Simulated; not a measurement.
# GaAlSiH2O at 2 levels of theory: results, times and hardware

GaAlSiH2O has 6 atoms, and is taken here as neutral and with spin multiplicity 3, which need not be its ground state. A run at the PBE0/def2-TZVPD level (198 basis functions) needed 58 s, on 2 threads of an Arm Neoverse V1. Every run below took under a minute.

Neighbour distances include: Ga–Si 2.86 Å, Ga–O 1.98 Å, Al–Si 2.73 Å, Si–O 1.87 Å. Single point, run with an electronic-structure code. Settings: def2-TZVPD (198 functions); unrestricted. PBE0 took 58 s on 2 threads of an Arm Neoverse V1. Result: energy −2532.64012 hartree.

Another geometry was used too. Neighbour distances include: Ga–Si 2.82 Å, Ga–O 1.94 Å, Al–Si 2.65 Å, Si–O 1.87 Å. Single point, computed with an electronic-structure code. Settings: def2-SVP (92 functions); unrestricted; no search from other starts. r²SCAN-D4 took 5.7 s on 2 threads of an Arm Neoverse V1. Result: energy −2532.59805 hartree.

The PBE0/def2-TZVPD run was launched with `dft run input.yaml --threads 2 --pin off --max-ram 4350MiB --events-out events.jsonl --progress --plain --runs-dir runs`.

Each time is the wall time of a single run on a shared host, where other jobs can slow it. The times of the program are those of a development build of December 2026. Unless noted, its times include a search for a lower state from other starts. The results hold for the settings shown, and need not be converged.
